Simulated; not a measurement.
C2H6O3W: results and run times by method

C2H6O3W has 12 atoms, and is taken here with a charge of −1 and with spin multiplicity 2. A run at the PBE0-D4/def2-TZVPD level (291 basis functions) finished in 20 s, on 4 threads of an Arm Neoverse V1. Every run below took under five minutes.

Neighbour distances include: W–O 1.90 to 1.92 Å, W–C 1.75 Å, C–C 1.47 Å, O–H 0.96 to 0.97 Å. Single points, run with an electronic-structure code. Settings: def2-TZVPD (291 functions); unrestricted; no search from other starts; core potential. Each run used 4 threads of an Arm Neoverse V1.

Method   Energy (hartree)  Wall time  Notes
PBE-D4   −372.53651        12 s       started from an earlier run
PBE0-D4  −372.46447        20 s
ωB97X-V  −372.65011        1.9 min    started from an earlier run

No ratio to PBE-D4 is drawn for PBE0-D4 or ωB97X-V, because of different settings or a start from an earlier run. The highest filled level lies above zero in at least one run, where the extra charge is then held only by the finite basis.

The PBE0-D4 run was launched with:
    dft run in.yaml --threads 4 --pin off --events-out ev --progress --plain --max-ram 4787MiB

Times are wall-clock times, each measured once on a shared host, where other jobs can slow it. The program was a development build of December 2026, and later builds may differ in speed. The results hold for the settings shown, and need not be converged.
